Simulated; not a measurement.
# The cost of calculations on BSnSiH3ClF

BSnSiH3ClF (SMILES B[SiH]=[Sn]([F])[Cl]) has 8 atoms, and is taken here as neutral and with spin multiplicity 1. A run at the r²SCAN-D4/def2-SVP level (105 basis functions) took 1.7 s, on 2 threads of an Intel Xeon 6975P-C (Granite Rapids). Every run below took under ten seconds.

Neighbour distances include: Sn–Cl 2.41 Å, Sn–Si 2.76 Å, Sn–F 2.15 Å, B–Si 1.93 Å. Single points, run with an electronic-structure code. Each run used 2 threads of an Intel Xeon 6975P-C (Granite Rapids).
- r²SCAN-D4 (def2-SVP, 105 functions; no search from other starts; core potential): 1.7 s; energy −1090.12925 hartree, HOMO–LUMO gap 2.26 eV
- HF (STO-3G, 58 functions): 0.67 s; energy −6827.60064 hartree

No cost ratio is given, since the runs differ in settings.

The r²SCAN-D4/def2-SVP run was launched with `dft run input.yaml --threads 2 --pin off --max-ram 4350MiB --events-out events.jsonl --progress --plain --runs-dir runs`.

Each time is the wall time of a single run on a host shared with other jobs, which makes it rough. The times of the program are those of a development build of December 2026. Unless noted, its times include a search for a lower state from other starts. The results hold for the settings shown, and need not be converged.
